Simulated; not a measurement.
# Timings for CSi2: PBE, RPA@PBE and more

CSi2 has 3 atoms, and is taken here as neutral and with spin multiplicity 3, which need not be its ground state. A run at the RPA@PBE/cc-pVTZ level (98 basis functions) needed 36 s, on one NVIDIA H100 GPU and 2 threads of an AMD EPYC 7R13 (Zen 3). Every run below took under ten minutes.

Neighbour distances: Si–C 1.69 Å. Single points, run with an electronic-structure code.

| Method | Basis | Energy (hartree) | Correlation energy (hartree) | Wall time | Hardware | Notes |
| --- | --- | --- | --- | --- | --- | --- |
| BLYP | def2-QZVPP (197 functions) | −616.93843 | – | 73 s | 1 thread, Arm Neoverse V1 | unrestricted |
| PBE | def2-QZVPP (197 functions) | −616.59638 | – | 70 s | 1 thread, Arm Neoverse V1 | unrestricted |
| B97M-V | def2-QZVPP (197 functions) | −616.77774 | – | 4.2 min | 1 thread, Arm Neoverse V1 | unrestricted |
| r²SCAN | def2-QZVPP (197 functions) | −616.85262 | – | 3.5 min | 1 thread, Arm Neoverse V1 | unrestricted |
| HF | def2-QZVPP (197 functions) | −615.58276 | – | 1.8 min | 1 thread, Arm Neoverse V1 | unrestricted |
| B3LYP | def2-QZVPP (197 functions) | −616.96465 | – | 86 s | 1 thread, Arm Neoverse V1 | unrestricted |
| PBE0 | def2-QZVPP (197 functions) | −616.63094 | – | 68 s | 1 thread, Arm Neoverse V1 | unrestricted |
| ωB97M-V | def2-QZVPP (197 functions) | −616.86866 | – | 5.6 min | 1 thread, Arm Neoverse V1 | unrestricted |
| B2PLYP | def2-QZVPP (197 functions) | −616.64760 | – | 2.2 min | 1 thread, Arm Neoverse V1 | 11 frozen orbitals; unrestricted |
| MP2 | 6-31G (35 functions) | −615.57107 | −0.14712 | 2.4 s | 1 thread, Arm Neoverse V2 | 11 frozen orbitals; restricted open-shell; also forces |
| RPA@PBE | cc-pVDZ (50 functions) | −615.96820 | −0.48421 | 12 s | 1 thread, Arm Neoverse V2 | 11 frozen orbitals; unrestricted |
| SC-NEVPT2(10,10) | cc-pVDZ (50 functions) | −615.80428 | – | 61 s | 1 thread, Arm Neoverse V2 | frozen core; restricted open-shell |
| CCSD(T) | cc-pVDZ (50 functions) | −615.84172 | −0.32546 | 0.75 s | 1 thread, Arm Neoverse V2 | 11 frozen orbitals; unrestricted; no search from other starts; density fitting |

No ratio to PBE/def2-QZVPP is drawn for the higher levels, because of different hardware or settings or searches for a lower state. ⟨S²⟩ of the unrestricted determinant reaches 2.30, against 2.00 for a pure spin state. The T1 diagnostic reaches 0.054, so coupled cluster is less dependable here than usual.

Neighbour distances: Si–C 1.69 Å. Single points, run with an electronic-structure code. Settings: cc-pVTZ (98 functions); unrestricted. Each one ran with one NVIDIA H100 GPU and 2 threads of an AMD EPYC 7R13 (Zen 3).

| Method | Energy (hartree) | Correlation energy (hartree) | Wall time | Notes |
| --- | --- | --- | --- | --- |
| PBE | −616.58112 | – | 18 s |  |
| r²SCAN | −616.84157 | – | 19 s |  |
| PBE0 | −616.62412 | – | 11 s |  |
| B2PLYP | −616.64477 | – | 32 s | 11 frozen orbitals |
| RPA@PBE | −616.10346 | −0.59187 | 36 s | 11 frozen orbitals |

No ratio to PBE is drawn for the higher levels, because of searches for a lower state.

The RPA@PBE/cc-pVTZ run was launched with `dft run in.yaml --threads 2 --pin off --events-out ev --progress --plain --max-ram 24576MiB --backend cuda --devices 0, --max-vram 18GiB`.

Each time is the wall time of a single run on a shared host, where other jobs can slow it. Other jobs may have used the GPU too. The program was a development build of December 2026, and later builds may differ in speed. Unless noted, its times include a search for a lower state from other starts. The results hold for the settings shown, and need not be converged.
